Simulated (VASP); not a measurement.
Timings for MoC2: PBE and r²SCAN

The system is a crystal of composition MoC2. A run at the r²SCAN level (3 atoms, 24×24×8 k mesh) took 9.3 min in VASP, with 1 MPI rank on an Intel Xeon. Every run below took under ten minutes.

Cell: 3 atoms, space group P6mm, edges of 2.562, 2.562 and 6.443 Å, angles of 90°, 90° and 120°, 12.21 Å³ per atom. Single points with forces and stress, run with VASP 6.6.1. Settings: a 24×24×8 k mesh; no spin polarisation. Hardware for each run: 1 MPI rank on an Intel Xeon.

Method  Basis                   Gap (eV)  Pressure (GPa)  Largest force (eV/Å)  Wall time
PBE     PAW (C, Mo_sv), 600 eV  none      0.2             0.012                 2.4 min
r²SCAN  PAW (C, Mo_sv), 660 eV  none      −2.8            0.004                 9.3 min

No cost ratio is given, since the runs differ in settings. The time of r²SCAN includes a first step with PBE, which took 2.3 min.

Each step of the r²SCAN run was launched with:
    mpirun -np 1 vasp_std > vasp.out

Times are wall-clock times, each measured once on a host shared with other jobs, which makes it rough. Results belong to these settings; their convergence is not shown here.
